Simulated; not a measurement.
# CH7FN2Si at 11 levels of theory: results, times and hardware

CH7FN2Si (SMILES C[Si](N)(N)F) has 12 atoms, and is taken here as neutral and with spin multiplicity 1. A run at the CCSD(T)/def2-TZVPP level (264 basis functions) needed 1.7 min, on 4 threads of an Intel Xeon Platinum 8488C (Sapphire Rapids). Every run below took under five minutes.

Neighbour distances include: Si–F 1.61 Å, Si–N 1.70 Å, Si–C 1.86 Å, N–H 1.01 Å. Single points, run with an electronic-structure code. Each run used 4 threads of an Intel Xeon Platinum 8488C (Sapphire Rapids).

| Method | Basis | Energy (hartree) | Correlation energy (hartree) | HOMO–LUMO gap (eV) | Dipole (D) | Wall time | Notes |
| --- | --- | --- | --- | --- | --- | --- | --- |
| LDA | def2-TZVPP (264 functions) | −538.35378 | – | 6.05 | – | 0.95 s |  |
| revPBE-D4 | def2-TZVPP (264 functions) | −541.31634 | – | 5.99 | – | 1.4 s |  |
| B97M-V | def2-TZVPP (264 functions) | −541.31677 | – | 6.57 | – | 4.7 s |  |
| r²SCAN-D4 | def2-TZVPP (264 functions) | −541.29354 | – | 7.08 | 1.79 | 2.8 s | also forces |
| HSE06-D4 | def2-TZVPP (264 functions) | −541.03452 | – | 7.49 | – | 2.2 s |  |
| PBE0-D4 | def2-TZVPP (264 functions) | −541.05403 | – | 8.26 | – | 2.0 s |  |
| r²SCAN0-D4 | def2-TZVPP (264 functions) | −541.26129 | – | 9.00 | – | 3.0 s |  |
| B2PLYP | def2-TZVPP (264 functions) | −541.14757 | – | – | – | 3.8 s | 9 frozen orbitals |
| MP2 | def2-QZVPP (508 functions) | −540.58018 | −1.05362 | – | – | 16 s | 9 frozen orbitals |
| RPA@PBE | def2-TZVPP (264 functions) | −541.00739 | −1.55817 | – | – | 4.0 s | 9 frozen orbitals |
| CCSD(T) | def2-TZVPP (264 functions) | −540.55109 | −1.04661 | – | – | 1.7 min | 9 frozen orbitals |

On like hardware and at like settings, B2PLYP/def2-TZVPP took about 2.7 times as long as revPBE-D4/def2-TZVPP, RPA@PBE/def2-TZVPP about 2.8 times and CCSD(T)/def2-TZVPP about 71 times. No ratio to revPBE-D4/def2-TZVPP is drawn for r²SCAN-D4/def2-TZVPP or MP2/def2-QZVPP, since the runs differ in settings.

The CCSD(T)/def2-TZVPP run was launched with `dft run in.yaml --threads 4 --pin off --events-out ev --progress --plain --max-ram 10444MiB`.

Times are wall-clock times, each measured once on a shared host, where other jobs can slow it. The times of the program are those of a development build of December 2026. Unless noted, its times include a search for a lower state from other starts. The results hold for the settings shown, and need not be converged.
